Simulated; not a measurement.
# The cost of calculations on Cu2Te

The system is a crystal of composition Cu2Te. A relaxation of cell and atoms at the r²SCAN level (6 atoms, 12×12×4 k mesh) finished in 6.7 min, on 1 thread of an Arm Neoverse V1.

Starting cell: 6 atoms, space group P6/mmm, edges of 4.304, 4.304 and 8.523 Å, angles of 90°, 90° and 120°, 22.79 Å³ per atom. Relaxations of cell and atoms, computed with an electronic-structure code. Settings: no spin polarisation.

| Method | Basis | k mesh | Relaxed volume (Å³/atom) | Gap (eV) | Wall time | Hardware | Notes |
| --- | --- | --- | --- | --- | --- | --- | --- |
| PBEsol | PAW, 420 eV | 7×7×3 | 22.06 | none | 20 s | 2 threads, Intel Xeon Platinum 8488C (Sapphire Rapids) |  |
| r²SCAN | PAW, 500 eV | 12×12×4 | 23.16 | none | 6.7 min | 1 thread, Arm Neoverse V1 | also fields on a grid |

No cost ratio is given, since the runs differ in hardware and settings.

The r²SCAN run was launched with `dft run input.yaml --threads 1 --pin off --max-ram 2560MiB --backend cpu --events-out ev --progress --plain --runs-dir out`.

Each time is the wall time of a single run on a shared host, where other jobs can slow it. The times of the program are those of a development build of December 2026. The results hold for the settings shown, and need not be converged.
